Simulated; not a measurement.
# How long does CCSD(T) take for HfO2?

HfO2 has 3 atoms, and is taken here as neutral and with spin multiplicity 1. A run at the CCSD(T)/def2-TZVPP level (118 basis functions) finished in 2.3 s, on 4 threads of an Arm Neoverse V2, building on an earlier run. Every run below took under ten seconds.

Neighbour distances: Hf–O 1.92 Å, O–O 1.49 Å. Single points, computed with an electronic-structure code. Settings: no search from other starts; core potential; started from an earlier run. Each one ran with 4 threads of an Arm Neoverse V2.

| Method | Basis | Energy (hartree) | Correlation energy (hartree) | HOMO–LUMO gap (eV) | Dipole (D) | Wall time | Notes |
| --- | --- | --- | --- | --- | --- | --- | --- |
| PBE-D4 | def2-TZVP (102 functions) | −198.32435 | – | 1.50 | 2.88 | 0.70 s | also forces |
| r²SCAN-D4 | def2-TZVP (102 functions) | −198.38435 | – | 1.82 | – | 1.4 s |  |
| HF | def2-TZVP (102 functions) | −197.15396 | – | 8.04 | – | 0.30 s |  |
| B3LYP-D4 | def2-TZVP (102 functions) | −198.45817 | – | 2.93 | – | 0.70 s |  |
| PBE0-D4 | def2-TZVP (102 functions) | −198.26290 | – | 3.31 | – | 0.70 s |  |
| CCSD(T) | def2-TZVPP (118 functions) | −197.97419 | −0.81601 | – | – | 2.3 s | 2 frozen orbitals |

No ratio to PBE-D4/def2-TZVP is drawn for the higher levels, since the runs differ in settings.

The CCSD(T)/def2-TZVPP run was launched with `dft run in.yaml --threads 4 --pin off --events-out ev --progress --plain --max-ram 3916MiB`.

Each time is the wall time of a single run on a host shared with other jobs, which makes it rough. The program was a development build of December 2026, and later builds may differ in speed. The results hold for the settings shown, and need not be converged.
